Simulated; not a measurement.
# How long does r²SCAN take for C4H8S?

C4H8S (SMILES SCC1CC1) has 13 atoms, and is taken here as neutral and with spin multiplicity 1. A run at the r²SCAN-D4/def2-SVP level (114 basis functions) took 1.6 s, on 2 threads of an Intel Xeon at 2.7 GHz. Every run below took under ten seconds.

Neighbour distances: C–S 1.84 Å, C–C 1.50 Å, S–H 1.33 Å, C–H 1.08 to 1.09 Å. Single points, run with an electronic-structure code. Hardware for each run: 2 threads of an Intel Xeon at 2.7 GHz.

| Method | Basis | Energy (hartree) | Wall time | Notes |
| --- | --- | --- | --- | --- |
| r²SCAN-D4 | def2-SVP (114 functions) | −555.03293 | 1.6 s | no search from other starts |
| HF | STO-3G (37 functions) | −547.41735 | 0.33 s |  |

No ratio is drawn from the two times, since the runs differ in settings.

The r²SCAN-D4/def2-SVP run was launched with `dft run input.yaml --threads 2 --pin off --max-ram 4350MiB --events-out events.jsonl --progress --plain --runs-dir runs`.

Times are wall-clock times, each measured once on a host shared with other jobs, which makes it rough. The times of the program are those of a development build of December 2026. Unless noted, its times include a search for a lower state from other starts. The results hold for the settings shown, and need not be converged.
